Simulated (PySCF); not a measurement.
What LDA and CCSD(T) cost for CH3Cl

CH3Cl has 5 atoms, and is taken here with a charge of −1 and with spin multiplicity 2. A run at the CCSD(T)/ma-def2-TZVP level (94 basis functions) finished in 60 s in PySCF, on 1 thread of an Intel Xeon Platinum 8375C (Ice Lake). Every run below took under five minutes.

Neighbour distances: C–Cl 1.78 Å, C–H 1.10 Å. Single points, computed with PySCF 2.14.0 (with in-house routines). Settings: ma-def2-TZVP (94 functions); unrestricted.

Method       Energy (hartree)  Correlation energy (hartree)  Wall time  Hardware                                        Notes
LDA          −498.23895        –                             3.0 s      1 thread, Arm Neoverse N1                       density fitting
OPBE         −500.07506        –                             3.9 s      1 thread, Arm Neoverse N1                       density fitting
M06-L        −500.07945        –                             18 s       1 thread, Arm Neoverse N1                       density fitting
HF           −499.09351        –                             0.58 s     1 thread, Arm Neoverse N1                       density fitting
BHandHLYP    −500.07398        –                             3.0 s      1 thread, Arm Neoverse N1                       density fitting
HSE06        −499.92693        –                             5.1 s      1 thread, Arm Neoverse N1                       density fitting
PBE0-D3(BJ)  −499.90704        –                             3.0 s      1 thread, Arm Neoverse N1                       density fitting
MP2          −499.46296        −0.36942                      1.8 s      1 thread, Intel Xeon Platinum 8375C (Ice Lake)  6 frozen orbitals
CCSD(T)      −499.51206        −0.41852                      60 s       1 thread, Intel Xeon Platinum 8375C (Ice Lake)  6 frozen orbitals

With matching settings and hardware, PBE0-D3(BJ) took about 0.77 times as long as OPBE. A ratio under one can come from fewer iterations or a quieter host. No ratio to OPBE is drawn for M06-L, MP2 or CCSD(T), since the runs differ in hardware or settings. The highest filled level lies above zero in at least one run, where the extra charge is then held only by the finite basis. MP2 gives 88 % of the correlation energy of CCSD(T).

Times are wall-clock times, each measured once on a host shared with other jobs, which makes it rough. Results belong to these settings; their convergence is not shown here.
